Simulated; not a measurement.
# Si3H3Br: results and run times by method

Si3H3Br (SMILES [SiH2]=[SiH][Si]Br) has 7 atoms, and is taken here as neutral and with spin multiplicity 1. A run at the CCSD(T)/def2-SVP level (101 basis functions) needed 29 s, on 1 thread of an AMD EPYC (Zen 3). Every run below took under a minute.

Neighbour distances: Si–Br 2.32 Å, Si–Si 2.21 to 2.37 Å, Si–H 1.49 to 1.52 Å. Single points, computed with an electronic-structure code. Hardware for each run: 1 thread of an AMD EPYC (Zen 3).
- MP2 (def2-TZVPP, 216 functions; 24 frozen orbitals): 40 s; energy −3441.53995 hartree, correlation energy −0.61466 hartree
- CCSD(T) (def2-SVP, 101 functions; 24 frozen orbitals): 29 s; energy −3440.87798 hartree, correlation energy −0.57223 hartree

No cost ratio is given, since the runs differ in settings.

Another geometry was used too. Neighbour distances: Si–Br 2.36 Å, Si–Si 2.23 Å, Si–H 1.47 to 1.51 Å. Single point, run with an electronic-structure code. Settings: def2-SVP (101 functions); no search from other starts. r²SCAN-D4 took 7.8 s on 1 thread of an AMD EPYC (Zen 3). Result: energy −3443.70424 hartree, HOMO–LUMO gap 1.57 eV.

The CCSD(T)/def2-SVP run was launched with `dft run input.yaml --threads 1 --pin off --max-ram 2610MiB --events-out events.jsonl --progress --plain --runs-dir runs`.

Each time is the wall time of a single run on a shared host, where other jobs can slow it. The program was a development build of December 2026, and later builds may differ in speed. Unless noted, its times include a search for a lower state from other starts. The results hold for the settings shown, and need not be converged.
